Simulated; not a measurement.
# How long does B2PLYP take for BBi?

BBi (SMILES [B-]=[Bi]) has 2 atoms, and is taken here with a charge of −1 and with spin multiplicity 2. A geometry optimisation at the B2PLYP/def2-TZVPPD level (93 basis functions) needed 2.4 min, on 2 threads of an Intel Xeon at 2.5 GHz (Skylake/Cascade Lake).

Neighbour distances at the start: B–Bi 2.07 Å. Geometry optimisations, computed with an electronic-structure code. Settings: def2-TZVPPD (93 functions); unrestricted; core potential. Each one ran with 2 threads of an Intel Xeon at 2.5 GHz (Skylake/Cascade Lake).

| Method | Energy (hartree) | Wall time | Notes |
| --- | --- | --- | --- |
| PBE-D4 | −239.42451 | 48 s |  |
| r²SCAN-D4 | −239.51822 | 1.7 min |  |
| B3LYP-D4 | −239.51348 | 49 s |  |
| B2PLYP | −239.18294 | 2.4 min | 5 frozen orbitals |

No ratio to PBE-D4 is drawn for r²SCAN-D4, B3LYP-D4 or B2PLYP, because of possibly different numbers of steps.

The B2PLYP run was launched with `dft run input.yaml --threads 2 --pin off --max-ram 5120MiB --backend cpu --events-out ev --progress --plain --runs-dir out`.

Times are wall-clock times, each measured once on a shared host, where other jobs can slow it. The program was a development build of December 2026, and later builds may differ in speed. Unless noted, its times include a search for a lower state from other starts. Results belong to these settings; their convergence is not shown here.
